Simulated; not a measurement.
Timings for C7H13CuO2S: PBE, CCSD(T) and more

C7H13CuO2S has 24 atoms, and is taken here as neutral and with spin multiplicity 1. A run at the CCSD(T)/def2-SVP level (240 basis functions) finished in 10 s, on one NVIDIA H100 GPU and 2 threads of an AMD EPYC 7R13 (Zen 3), building on an earlier run. Every run below took under a minute.

Neighbour distances include: Cu–S 2.15 Å, Cu–O 1.96 Å, C–S 1.83 Å, C–O 1.28 Å. Single points, run with an electronic-structure code. Settings: no search from other starts; started from an earlier run. Each one ran with one NVIDIA H100 GPU and 2 threads of an AMD EPYC 7R13 (Zen 3).

Method     Basis                      Energy (hartree)  Correlation energy (hartree)  HOMO–LUMO gap (eV)  Dipole (D)  Wall time  Notes
PBE-D4     def2-TZVP (439 functions)  −2463.07131       –                             2.63                3.09        3.0 s      density fitting; also forces
revPBE-D4  def2-TZVP (439 functions)  −2463.75675       –                             2.63                –           3.8 s      density fitting
r²SCAN-D4  def2-TZVP (439 functions)  −2463.71981       –                             2.89                –           5.5 s      density fitting
PBE0-D4    def2-TZVP (439 functions)  −2463.11931       –                             4.99                –           4.1 s      density fitting
ωB97M-V    def2-TZVP (439 functions)  −2463.68220       –                             9.47                –           6.5 s      density fitting
MP2        def2-TZVP (439 functions)  −2461.29184       −2.24525                      –                   –           4.0 s      23 frozen orbitals
RPA@PBE    def2-TZVP (439 functions)  −2462.32577       −3.45363                      –                   –           6.5 s      23 frozen orbitals
CCSD(T)    def2-SVP (240 functions)   −2460.12753       −1.92101                      –                   –           10 s       23 frozen orbitals

No ratio to PBE-D4/def2-TZVP is drawn for the higher levels, since the runs differ in settings.

The CCSD(T)/def2-SVP run was launched with:
    dft run in.yaml --threads 2 --pin off --events-out ev --progress --plain --max-ram 32768MiB --backend cuda --devices 0, --max-vram 18GiB

Each time is the wall time of a single run on a shared host, where other jobs can slow it. Other jobs may have used the GPU too. The program was a development build of December 2026, and later builds may differ in speed. Results belong to these settings; their convergence is not shown here.
